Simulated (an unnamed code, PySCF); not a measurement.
# The cost of calculations on C4H8BP

C4H8BP (SMILES [BH3-][PH+]1C=CC=C1) has 14 atoms, and is taken here as neutral and with spin multiplicity 1. A run at the CCSD(T)/def2-SVP level (128 basis functions) finished in 29 s in the unnamed code, on 2 threads of an Intel Xeon at 2.7 GHz.

Neighbour distances include: C–P 1.82 Å, B–P 1.95 Å, C–C 1.35 to 1.47 Å, P–H 1.42 Å. Single points, run with the unnamed code. Each one ran with 2 threads of an Intel Xeon at 2.7 GHz.

| Method | Basis | Energy (hartree) | Correlation energy (hartree) | Wall time | Notes |
| --- | --- | --- | --- | --- | --- |
| MP2 | def2-TZVPP (309 functions) | −522.48825 | −0.91900 | 23 s | 10 frozen orbitals |
| CCSD(T) | def2-SVP (128 functions) | −522.09801 | −0.84957 | 29 s | 10 frozen orbitals |

No cost ratio is given, since the runs differ in settings.

Another geometry was used too. Neighbour distances include: C–P 1.79 Å, B–P 1.93 Å, C–C 1.35 to 1.44 Å, P–H 1.39 Å. NMR calculation with field gradients, run with PySCF 2.14.0 (with in-house routines). Settings: pcSseg-1 (149 functions); density fitting; PBE0. Result: mean C shielding 41.2 ppm, mean H shielding 27.10 ppm, HOMO–LUMO gap 5.38 eV.

Another geometry was used too. Neighbour distances include: C–P 1.80 Å, B–P 1.93 Å, C–C 1.35 to 1.44 Å, P–H 1.39 Å. Single point, computed with the unnamed code. Settings: def2-SVP (128 functions); no search from other starts. r²SCAN-D4 took 2.9 s on 2 threads of an Intel Xeon at 2.7 GHz. Result: energy −523.00698 hartree.

The CCSD(T)/def2-SVP run was launched with `dft run input.yaml --threads 2 --pin off --max-ram 4350MiB --events-out events.jsonl --progress --plain --runs-dir runs`.

Each time is the wall time of a single run on a host shared with other jobs, which makes it rough. The times of the unnamed code are those of a development build of December 2026. Unless noted, its times include a search for a lower state from other starts. Results belong to these settings; their convergence is not shown here.
